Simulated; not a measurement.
Timings for CdB15N15: PBE, HSE06 and more

The system is a supercell of composition CdB15N15 with a charge of −1 per cell. A run at the HSE06 level (31 atoms, 1×1×1 shifted k mesh) needed 25 s, on 8 threads of an Arm Neoverse V1, building on an earlier run.

Cell: 31 atoms, edges of 6.277 Å, angles of 109.5°, 6.14 Å³ per atom. Single points with forces, computed with an electronic-structure code. Settings: a 1×1×1 shifted k mesh; spin-polarised; total moment held. Hardware for each run: 8 threads of an Arm Neoverse V1.

Method  Basis                         Gap (eV)  Largest force (eV/Å)  Net moment (μB)  Wall time  Notes
PBE     PAW (an earlier set), 550 eV  0.32      0.014                 1.00             3.4 s
r²SCAN  PAW (an earlier set), 500 eV  0.61      0.116                 1.00             5.6 s
HSE06   PAW (an earlier set), 420 eV  1.32      0.355                 1.00             25 s       started from an earlier run; also populations, field gradients and analysis of states

No ratio to PBE is drawn for r²SCAN or HSE06, since the runs differ in settings. At one k point in this cell, the results of HSE06 may be off.

The HSE06 run was launched with:
    dft run input.yaml --threads 8 --pin off --max-ram 19783MiB --backend cpu --events-out ev --progress --plain --runs-dir out

Each time is the wall time of a single run on a host shared with other jobs, which makes it rough. The times of the program are those of a development build of December 2026. With spin, its times can include a search for a lower state. Gaps lie between the cell's highest filled and lowest empty level on the k mesh. The 1×1×1 mesh is coarse, and a denser one would cost more. Results belong to these settings; their convergence is not shown here.
